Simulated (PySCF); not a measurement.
# What ωB97X-D and PBE0 cost for C4H12S2Si

C4H12S2Si (SMILES CS[Si](C)(C)SC) has 19 atoms, and is taken here as neutral and with spin multiplicity 1. An NMR calculation at the PBE0/pcSseg-1 level (200 basis functions) needed 91 s in PySCF, on 1 thread of an AMD EPYC. Every run below took under five minutes.

Neighbour distances: Si–S 2.14 to 2.16 Å, C–S 1.82 Å, Si–C 1.87 to 1.88 Å, C–H 1.10 Å. NMR calculations, computed with PySCF 2.14.0 (with in-house routines). Settings: pcSseg-1 (200 functions); density fitting. Hardware for each run: 1 thread of an AMD EPYC.

| Method | Mean C shielding (ppm) | Mean H shielding (ppm) | HOMO–LUMO gap (eV) | Wall time | Notes |
| --- | --- | --- | --- | --- | --- |
| PBE0 | 177.1 | 30.13 | 7.28 | 91 s | also field gradients and fields on a grid |
| ωB97X-D | 177.3 | 30.27 | 10.91 | 81 s |  |

No ratio is drawn from the two times, since the runs differ in settings.

Times are wall-clock times, each measured once on a shared host, where other jobs can slow it. The results hold for the settings shown, and need not be converged.
